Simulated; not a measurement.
# The cost of calculations on Ca2Te3

Ca2Te3 has 5 atoms, and is taken here as neutral and with spin multiplicity 1. A run at the CCSD(T)/def2-SVP level (126 basis functions) finished in 23 s, on 4 threads of an AMD EPYC 7B13 (Zen 3), building on an earlier run.

Neighbour distances: Te–Te 2.85 Å, Ca–Te 2.88 to 3.07 Å, Ca–Ca 3.39 Å. Single points, computed with an electronic-structure code. Settings: no search from other starts. Each one ran with 4 threads of an AMD EPYC 7B13 (Zen 3).

| Method | Basis | Energy (hartree) | Correlation energy (hartree) | HOMO–LUMO gap (eV) | Wall time | Notes |
| --- | --- | --- | --- | --- | --- | --- |
| PBE-D4 | def2-TZVP (222 functions) | −2159.06855 | – | 1.53 | 3.1 s | core potential; started from an earlier run |
| r²SCAN-D4 | def2-TZVP (222 functions) | −2159.77180 | – | 1.75 | 6.5 s | core potential; started from an earlier run |
| HF | STO-3G (107 functions) | −20981.61900 | – | 6.55 | 1.7 s |  |
| B3LYP-D4 | def2-TZVP (222 functions) | −2159.82929 | – | 2.67 | 6.0 s | core potential; started from an earlier run |
| PBE0-D4 | def2-TZVP (222 functions) | −2159.21335 | – | 3.03 | 7.0 s | core potential; started from an earlier run |
| MP2 | def2-TZVP (222 functions) | −2156.58294 | −1.78419 | – | 6.0 s | 22 frozen orbitals; core potential; started from an earlier run |
| RPA@PBE | def2-TZVP (222 functions) | −2157.06931 | −2.34949 | – | 9.5 s | 22 frozen orbitals; core potential; started from an earlier run |
| CCSD(T) | def2-SVP (126 functions) | −2155.24561 | −0.64427 | – | 23 s | 22 frozen orbitals; core potential; started from an earlier run |

No ratio to PBE-D4/def2-TZVP is drawn for the higher levels, because of different settings or a start from an earlier run.

The CCSD(T)/def2-SVP run was launched with `dft run in.yaml --threads 4 --pin off --events-out ev --progress --plain --max-ram 4787MiB`.

Times are wall-clock times, each measured once on a host shared with other jobs, which makes it rough. The times of the program are those of a development build of December 2026. The results hold for the settings shown, and need not be converged.
